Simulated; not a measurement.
## Electronic structure of LiH in real space

Input

```
crystal:
  lattice:
    - [2.5016587118, 0.0, 0.0]
    - [0.0, 2.5016587118, 0.0]
    - [0.0, 0.0, 2.5016587118]
  atoms:
    - { symbol: Li, position: [0.0, 0.0, 0.0] }
    - { symbol: H, position: [0.5, 0.5, 0.5] }
kpoints:
  mp_grid: { grid: [10, 10, 10] }
  band_path:
    path: [[0.0, 0.0, 0.0], [0.0, 0.5, 0.0], [0.5, 0.5, 0.0], [0.5, 0.5, 0.5]]
    npoints: 1
hamiltonian:
  xc: r2scan
scf:
  occupations: { method: fixed }
  n_extra_bands: 4
output:
  forces: true
  stress: true
  eigenvalues: true
```

Below, planes, directions and counts refer to the conventional cell (a = 2.50 Å, b = 2.50 Å, c = 2.50 Å, α = 90.00°, β = 90.00°, γ = 90.00°).

Space group Pm-3m; started from the CsCl prototype.

Theory: DFT, r2SCAN, plane waves, PAW.

The density is the valence pseudo-density of a PAW calculation; it isn't the true density close to the nuclei.

[The picture that belongs here is missing.]

Figure 1. (a) valence charge density (pseudo); (b) electron localisation function on the (101̄) plane of the conventional cell.

Question: Interpret the plot.

Answer:
- The section cuts through Li and H sites.
- Li–H (2.17 Å): ρ is about 0.1 e/Å³ halfway; the ELF climbs to about 1 towards the hydrogen; an ionic contact to a hydride ion.
- Between the atoms the lowest density in this plane is 0.05 e/Å³.
- The features right at Li lie inside the PAW spheres, where the map follows smoothed semicore, d or f orbitals and isn't to be read closely.

[The picture that belongs here is missing.]

Figure 2. Isosurface of the ELF at 0.9 (blue), seen along the c axis. Core shells and regions of very low density are left out. Sticks mark near contacts.

Question: What do the ELF domains correspond to?

Answer: The ELF exceeds this value in one region around a hydrogen nucleus, counted in one cell of 2 atoms. Any copies at cell faces, edges or corners count once.

Question: Does the calculation make it a metal, or give it a gap?

Answer: It is gapped, with a Kohn–Sham gap of 1.1 eV between the points of the k-point mesh, an upper bound.

Time and hardware: the r2SCAN single point behind this (2 atoms in its input) took 0.64 s of wall time on 2 threads (processor not recorded). The program was a development build.
